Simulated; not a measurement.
# Timings for AuAl4: PBE, CCSD(T) and more

AuAl4 has 5 atoms, and is taken here with a charge of +1 and with spin multiplicity 1. A run at the CCSD(T)/def2-TZVPP level (224 basis functions) took 70 s, on 4 threads of an AMD EPYC 7B13 (Zen 3), building on an earlier run.

Neighbour distances: Au–Al 2.61 Å, Al–Al 2.77 to 2.91 Å. Single points, computed with an electronic-structure code. Settings: no search from other starts; core potential; started from an earlier run. Hardware for each run: 4 threads of an AMD EPYC 7B13 (Zen 3).

| Method | Basis | Energy (hartree) | Correlation energy (hartree) | HOMO–LUMO gap (eV) | Wall time | Notes |
| --- | --- | --- | --- | --- | --- | --- |
| LDA | def2-TZVP (188 functions) | −1100.90936 | – | 0.34 | 1.1 s |  |
| PBE-D4 | def2-TZVP (188 functions) | −1104.78460 | – | 0.38 | 2.3 s | also forces |
| B97M-V | def2-TZVP (188 functions) | −1104.99270 | – | 0.58 | 6.0 s |  |
| r²SCAN-D4 | def2-TZVP (188 functions) | −1105.19815 | – | 0.48 | 3.9 s |  |
| BHLYP-D4 | def2-TZVP (188 functions) | −1105.10304 | – | 2.88 | 3.2 s |  |
| PBE0-D4 | def2-TZVP (188 functions) | −1104.79846 | – | 1.58 | 3.0 s |  |
| MP2 | def2-TZVP (188 functions) | −1102.94535 | −0.73516 | – | 2.9 s | 20 frozen orbitals |
| CCSD(T) | def2-TZVPP (224 functions) | −1103.15667 | −0.94585 | – | 70 s | 20 frozen orbitals |

No ratio to PBE-D4/def2-TZVP is drawn for the higher levels, since the runs differ in settings.

The CCSD(T)/def2-TZVPP run was launched with `dft run in.yaml --threads 4 --pin off --events-out ev --progress --plain --max-ram 4787MiB`.

Times are wall-clock times, each measured once on a shared host, where other jobs can slow it. The program was a development build of December 2026, and later builds may differ in speed. Results belong to these settings; their convergence is not shown here.
